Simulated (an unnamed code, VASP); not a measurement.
# BiBr3: results and run times by method

The system is a crystal of composition BiBr3. A run at the HSE06 level (4 atoms, 4×4×4 k mesh) needed 46 s in the unnamed code, on 2 threads of an Arm Neoverse V2.

Cell: 4 atoms, space group Pm-3m, edges of 5.735 Å, angles of 90°, 47.17 Å³ per atom. Single points with forces and stress, run with the unnamed code. Settings: no spin polarisation. Each one ran with 2 threads of an Arm Neoverse V2.

| Method | Basis | k mesh | Gap (eV) | Pressure (GPa) | Wall time | Notes |
| --- | --- | --- | --- | --- | --- | --- |
| PBE | PAW, 420 eV | 6×6×6 | 0.80 | 0.0 | 2.5 s |  |
| r²SCAN | PAW, 500 eV | 6×6×6 | 1.05 | −0.7 | 8.4 s | also populations and fields on a grid |
| HSE06 | PAW, 420 eV | 4×4×4 | 1.22 | −0.7 | 46 s | also populations and fields on a grid |

No ratio to PBE is drawn for r²SCAN or HSE06, since the runs differ in settings.

The cell is the same as above. Single points, computed with VASP 6.6.1. Settings: no spin polarisation.

| Method | Basis | k mesh | Gap (eV) | Pressure (GPa) | Hardware |
| --- | --- | --- | --- | --- | --- |
| PBE | PAW (Bi_d, Br), 500 eV | 8×8×8 | 0.81 | 0.0 | 1 MPI rank, AMD EPYC (Zen 5) |
| r²SCAN | PAW (Bi_d, Br), 550 eV | 6×6×6 | 1.06 | −0.7 | 1 MPI rank, AMD EPYC (Zen 5) |
| HSE06 | PAW (Bi_d, Br), 400 eV | 4×4×4 | 1.24 | −0.7 | 1 MPI rank, Intel Xeon |

The HSE06 (unnamed code) run was launched with `dft run input.yaml --threads 2 --pin off --max-ram 2662MiB --backend cpu --events-out ev --progress --plain --runs-dir out`.

Each time is the wall time of a single run on a shared host, where other jobs can slow it. The unnamed code was a development build of December 2026, and later builds may differ in speed. Gaps are read on the k mesh, which can miss the band edges. The results hold for the settings shown, and need not be converged.
